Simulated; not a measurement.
How long does CCSD(T) take for C4H9AlCl2?

C4H9AlCl2 has 16 atoms, and is taken here as neutral and with spin multiplicity 1. A run at the CCSD(T)/def2-SVP level (155 basis functions) needed 37 s, on 4 threads of an Arm Neoverse V1, building on an earlier run. Every run below took under a minute.

Neighbour distances: Al–Cl 2.12 Å, Al–C 1.98 Å, C–C 1.54 Å, C–H 1.11 to 1.12 Å. Single points, computed with an electronic-structure code. Settings: no search from other starts. Hardware for each run: 4 threads of an Arm Neoverse V1.

Method     Basis                      Energy (hartree)  Correlation energy (hartree)  HOMO–LUMO gap (eV)  Dipole (D)  Wall time  Notes
LDA        def2-TZVP (289 functions)  −1315.38822       –                             4.54                –           2.8 s      started from an earlier run
PBE-D4     def2-TZVP (289 functions)  −1320.18943       –                             4.71                2.22        5.5 s      started from an earlier run; also forces
r²SCAN-D4  def2-TZVP (289 functions)  −1320.73517       –                             5.19                –           9.0 s      started from an earlier run
HF         STO-3G (56 functions)      −1303.26047       –                             16.01               –           0.25 s
BHLYP-D4   def2-TZVP (289 functions)  −1320.83346       –                             8.61                –           7.5 s      started from an earlier run
PBE0-D4    def2-TZVP (289 functions)  −1320.31609       –                             6.66                –           8.5 s      started from an earlier run
B2PLYP     def2-TZVP (289 functions)  −1320.37750       –                             –                   –           13 s       19 frozen orbitals; started from an earlier run
MP2        def2-TZVP (289 functions)  −1318.99501       −1.12578                      –                   –           8.0 s      19 frozen orbitals; started from an earlier run
CCSD(T)    def2-SVP (155 functions)   −1318.31914       −1.01165                      –                   –           37 s       19 frozen orbitals; started from an earlier run

No ratio to PBE-D4/def2-TZVP is drawn for the higher levels, since the runs differ in settings.

The CCSD(T)/def2-SVP run was launched with:
    dft run in.yaml --threads 4 --pin off --events-out ev --progress --plain --max-ram 4787MiB

Each time is the wall time of a single run on a host shared with other jobs, which makes it rough. The program was a development build of December 2026, and later builds may differ in speed. The results hold for the settings shown, and need not be converged.
